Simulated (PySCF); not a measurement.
# NdPH3: results and run times by method

NdPH3 has 5 atoms, and is taken here with a charge of +3 and with spin multiplicity 1. A run at the B3LYP level (66 basis functions) needed 1.9 s in PySCF, on 2 threads of an Arm Neoverse V1, building on an earlier run. Every run below took under ten seconds.

Neighbour distances: Nd–P 2.99 Å, P–H 1.44 Å. Single points with forces, run with PySCF 2.14.0. Settings: Nd lcecp-1-SVP with ECP49, P def2-SVP, H def2-SVP (66 functions); density fitting; 3 f electrons in the core, outside the multiplicity; started from an earlier run. Hardware for each run: 2 threads of an Arm Neoverse V1.

| Method | Energy (hartree) | HOMO–LUMO gap (eV) | Wall time |
| --- | --- | --- | --- |
| revPBE | −375.63377 | 2.45 | 2.1 s |
| r²SCAN | −375.64209 | 3.20 | 2.9 s |
| B3LYP | −375.68356 | 3.79 | 1.9 s |
| CAM-B3LYP | −375.61347 | 6.51 | 2.6 s |

No ratio to revPBE is drawn for r²SCAN, B3LYP or CAM-B3LYP, because of a start from an earlier run.

The B3LYP run was launched with `OMP_NUM_THREADS=2 python run.py`.

Times are wall-clock times, each measured once on a host shared with other jobs, which makes it rough. Results belong to these settings; their convergence is not shown here.
